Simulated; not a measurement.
CH3F2OSc: results and run times by method

CH3F2OSc has 8 atoms, and is taken here with a charge of −1 and with spin multiplicity 2. A run at the PBE0/def2-TZVPD level (232 basis functions) needed 5.4 s, on 2 threads of an Intel Xeon 6975P-C (Granite Rapids). Every run below took under ten seconds.

Neighbour distances: Sc–F 1.83 Å, Sc–O 1.84 Å, C–O 1.38 Å, C–H 1.11 Å. Single point, computed with an electronic-structure code. Settings: def2-TZVPD (232 functions); unrestricted; no search from other starts. PBE0 took 5.4 s on 2 threads of an Intel Xeon 6975P-C (Granite Rapids). Result: energy −1075.40299 hartree.

Another geometry was used too. Neighbour distances: Sc–F 1.94 Å, Sc–O 1.94 Å, C–O 1.46 Å, C–H 1.15 Å. The geometry need not be a minimum. Single point with forces, computed with an electronic-structure code. Settings: def2-TZVPD (232 functions); unrestricted. PBE-D3(BJ) took 8.5 s on 4 threads of an Arm Neoverse V1. Result: energy −1075.38399 hartree.

The PBE0 run was launched with:
    dft run input.yaml --threads 2 --pin off --max-ram 5220MiB --events-out events.jsonl --progress --plain --runs-dir runs

Each time is the wall time of a single run on a host shared with other jobs, which makes it rough. The times of the program are those of a development build of December 2026. Unless noted, its times include a search for a lower state from other starts. Results belong to these settings; their convergence is not shown here.
